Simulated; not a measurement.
# The cost of calculations on CB2Si

CB2Si has 4 atoms, and is taken here as neutral and with spin multiplicity 1. A run at the r²SCAN-D4/def2-SVP level (60 basis functions) finished in 1.9 s, on 1 thread of an Arm Neoverse V1. Every run below took under ten seconds.

Neighbour distances: B–Si 1.89 Å, B–C 1.41 to 1.70 Å, B–B 1.51 Å. Single points, run with an electronic-structure code. Hardware for each run: 1 thread of an Arm Neoverse V1.

| Method | Basis | Energy (hartree) | Wall time | Notes |
| --- | --- | --- | --- | --- |
| r²SCAN-D4 | def2-SVP (60 functions) | −376.74474 | 1.9 s | no search from other starts |
| HF | STO-3G (24 functions) | −371.34849 | 0.18 s |  |

No cost ratio is given, since the runs differ in settings.

The r²SCAN-D4/def2-SVP run was launched with `dft run input.yaml --threads 1 --pin off --max-ram 2610MiB --events-out events.jsonl --progress --plain --runs-dir runs`.

Times are wall-clock times, each measured once on a shared host, where other jobs can slow it. The times of the program are those of a development build of December 2026. Unless noted, its times include a search for a lower state from other starts. Results belong to these settings; their convergence is not shown here.
